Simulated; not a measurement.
# CH5AlGeSi at 2 levels of theory: results, times and hardware

CH5AlGeSi has 9 atoms, and is taken here as neutral and with spin multiplicity 1. A run at the r²SCAN-D4/def2-SVP level (107 basis functions) took 5.4 s, on 2 threads of an Intel Xeon at 2.5 GHz (Skylake/Cascade Lake).

Neighbour distances include: Ge–Si 2.85 Å, Al–Ge 2.52 Å, Ge–C 2.01 Å, Al–Si 2.41 Å. Single points, run with an electronic-structure code. Each one ran with 2 threads of an Intel Xeon at 2.5 GHz (Skylake/Cascade Lake).

| Method | Basis | Energy (hartree) | Wall time | Notes |
| --- | --- | --- | --- | --- |
| r²SCAN-D4 | def2-SVP (107 functions) | −2649.44773 | 5.4 s | no search from other starts |
| HF | STO-3G (46 functions) | −2616.56298 | 1.4 s |  |

No ratio is drawn from the two times, since the runs differ in settings.

The r²SCAN-D4/def2-SVP run was launched with `dft run input.yaml --threads 2 --pin off --max-ram 4350MiB --events-out events.jsonl --progress --plain --runs-dir runs`.

Each time is the wall time of a single run on a host shared with other jobs, which makes it rough. The times of the program are those of a development build of December 2026. Unless noted, its times include a search for a lower state from other starts. Results belong to these settings; their convergence is not shown here.
